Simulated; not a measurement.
# What PBE and CCSD(T) cost for CHMgO

CHMgO has 4 atoms, and is taken here as neutral and with spin multiplicity 2. A run at the CCSD(T)/def2-TZVPP level (108 basis functions) needed 28 s, on 2 threads of an Arm Neoverse V2.

Neighbour distances: Mg–C 2.18 Å, C–O 1.31 Å, O–H 0.97 Å. Single points, computed with an electronic-structure code. Settings: def2-TZVPP (108 functions); unrestricted. Each one ran with 2 threads of an Arm Neoverse V2.

| Method | Energy (hartree) | Correlation energy (hartree) | Wall time | Notes |
| --- | --- | --- | --- | --- |
| PBE-D4 | −313.66951 | – | 3.2 s |  |
| r²SCAN-D4 | −313.82971 | – | 9.0 s |  |
| B3LYP-D4 | −313.94041 | – | 3.4 s |  |
| PBE0-D4 | −313.68181 | – | 4.3 s |  |
| ωB97M-V | −313.85870 | – | 9.0 s |  |
| CCSD(T) | −313.43060 | −0.57382 | 28 s | 3 frozen orbitals |

No ratio to PBE-D4 is drawn for the higher levels, because of different settings or searches for a lower state. ⟨S²⟩ of the unrestricted determinant reaches 1.66, against 0.75 for a pure spin state.

The CCSD(T) run was launched with `dft run in.yaml --threads 2 --pin off --events-out ev --progress --plain --max-ram 4352MiB`.

Times are wall-clock times, each measured once on a host shared with other jobs, which makes it rough. The program was a development build of December 2026, and later builds may differ in speed. Unless noted, its times include a search for a lower state from other starts. The results hold for the settings shown, and need not be converged.
